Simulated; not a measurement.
# The cost of calculations on MoCl3F3

MoCl3F3 (SMILES [F][Mo]([F])([F])([Cl])([Cl])[Cl]) has 7 atoms, and is taken here as neutral and with spin multiplicity 3, which need not be its ground state. A run at the CCSD(T)/def2-SVP level (127 basis functions) took 2.0 min, on 2 threads of an Intel Xeon 6975P-C (Granite Rapids).

Neighbour distances: Mo–Cl 2.25 to 2.51 Å, Mo–F 1.81 to 1.84 Å. Single points, computed with an electronic-structure code. Settings: unrestricted; core potential. Each one ran with 2 threads of an Intel Xeon 6975P-C (Granite Rapids).

| Method | Basis | Energy (hartree) | Correlation energy (hartree) | Wall time | Notes |
| --- | --- | --- | --- | --- | --- |
| MP2 | def2-TZVPP (275 functions) | −1746.48439 | −1.85701 | 99 s | 18 frozen orbitals |
| CCSD(T) | def2-SVP (127 functions) | −1745.13003 | −1.39769 | 2.0 min | 18 frozen orbitals |

No ratio is drawn from the two times, since the runs differ in settings.

Another geometry was used too. Neighbour distances: Mo–Cl 2.27 to 2.28 Å, Mo–F 1.83 to 1.84 Å. Single point, computed with an electronic-structure code. Settings: def2-SVPD (184 functions); unrestricted; core potential. PBE0 took 16 s on 2 threads of an Intel Xeon 6975P-C (Granite Rapids). Result: energy −1747.07107 hartree.

The CCSD(T)/def2-SVP run was launched with `dft run input.yaml --threads 2 --pin off --max-ram 6090MiB --events-out events.jsonl --progress --plain --runs-dir runs`.

Times are wall-clock times, each measured once on a host shared with other jobs, which makes it rough. The program was a development build of December 2026, and later builds may differ in speed. Unless noted, its times include a search for a lower state from other starts. Results belong to these settings; their convergence is not shown here.
